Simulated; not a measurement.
# Timings for C5H5B: HF and r²SCAN

C5H5B (SMILES BC#CC1=CC1) has 11 atoms, and is taken here as neutral and with spin multiplicity 1. A run at the r²SCAN-D4/def2-SVP level (109 basis functions) finished in 1.5 s, on 2 threads of an Intel Xeon at 2.7 GHz. Every run below took under ten seconds.

Neighbour distances: C–C 1.22 to 1.52 Å, B–C 1.48 Å, C–H 1.06 to 1.09 Å, B–H 1.17 Å. Single points, run with an electronic-structure code. Each one ran with 2 threads of an Intel Xeon at 2.7 GHz.

| Method | Basis | Energy (hartree) | Wall time | Notes |
| --- | --- | --- | --- | --- |
| r²SCAN-D4 | def2-SVP (109 functions) | −217.92289 | 1.5 s | no search from other starts |
| HF | STO-3G (35 functions) | −214.09973 | 0.22 s |  |

No cost ratio is given, since the runs differ in settings.

The r²SCAN-D4/def2-SVP run was launched with `dft run input.yaml --threads 2 --pin off --max-ram 4350MiB --events-out events.jsonl --progress --plain --runs-dir runs`.

Times are wall-clock times, each measured once on a shared host, where other jobs can slow it. The times of the program are those of a development build of December 2026. Unless noted, its times include a search for a lower state from other starts. The results hold for the settings shown, and need not be converged.
